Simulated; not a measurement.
# How long does PBE-QIDH take for C2H7AlBFSi?

C2H7AlBFSi has 13 atoms, and is taken here with a charge of −1 and with spin multiplicity 2. A run at the PBE-QIDH/ANO-RCC-VTZP level (286 basis functions) took 67 s, on 4 threads of an Arm Neoverse V2. Every run below took under five minutes.

Neighbour distances include: Si–F 1.59 Å, Si–C 1.76 Å, B–Si 2.08 Å, Al–B 2.08 Å. Single points with forces, computed with an electronic-structure code. Settings: unrestricted. Each one ran with 4 threads of an Arm Neoverse V2.

| Method | Basis | Energy (hartree) | Wall time | Notes |
| --- | --- | --- | --- | --- |
| ωB97M-V | def2-mTZVP (141 functions) | −736.96625 | 69 s | density fitting |
| PBE-QIDH | ANO-RCC-VTZP (286 functions) | −737.64890 | 67 s | 14 frozen orbitals |

No cost ratio is given, since the runs differ in settings.

The PBE-QIDH/ANO-RCC-VTZP run was launched with `dft run in.yaml --threads 4 --pin off --events-out ev --progress --plain --max-ram 10444MiB`.

Each time is the wall time of a single run on a shared host, where other jobs can slow it. The program was a development build of December 2026, and later builds may differ in speed. Unless noted, its times include a search for a lower state from other starts. Results belong to these settings; their convergence is not shown here.
